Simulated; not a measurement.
# Timings for Ta2Nb3B: PBE and r²SCAN

The system is a crystal of composition Ta2Nb3B. A run at the r²SCAN level (6 atoms, 10×10×4 k mesh) finished in 13 s, on 1 thread of an Intel Xeon 6975P-C (Granite Rapids). Every run below took under a minute.

Cell: 6 atoms, space group P4/mmm, edges of 3.247, 3.247 and 9.163 Å, angles of 90°, 16.10 Å³ per atom. Single points with forces and stress, computed with an electronic-structure code. Settings: a 10×10×4 k mesh; no spin polarisation. Each one ran with 1 thread of an Intel Xeon 6975P-C (Granite Rapids).
- PBE (plane waves to 420 eV with PAW; also bands on a path, DOS, Bader charges, populations and fields on a grid): 52 s; no gap, pressure 0.0 GPa, largest force 0.002 eV/Å
- r²SCAN (plane waves to 500 eV with PAW): 13 s; no gap, pressure −1.9 GPa, largest force 0.108 eV/Å

No cost ratio is given, since the runs differ in settings.

The r²SCAN run was launched with `dft run input.yaml --threads 1 --pin off --max-ram 2560MiB --backend cpu --events-out ev --progress --plain --runs-dir out`.

Each time is the wall time of a single run on a host shared with other jobs, which makes it rough. The times of the program are those of a development build of December 2026. Results belong to these settings; their convergence is not shown here.
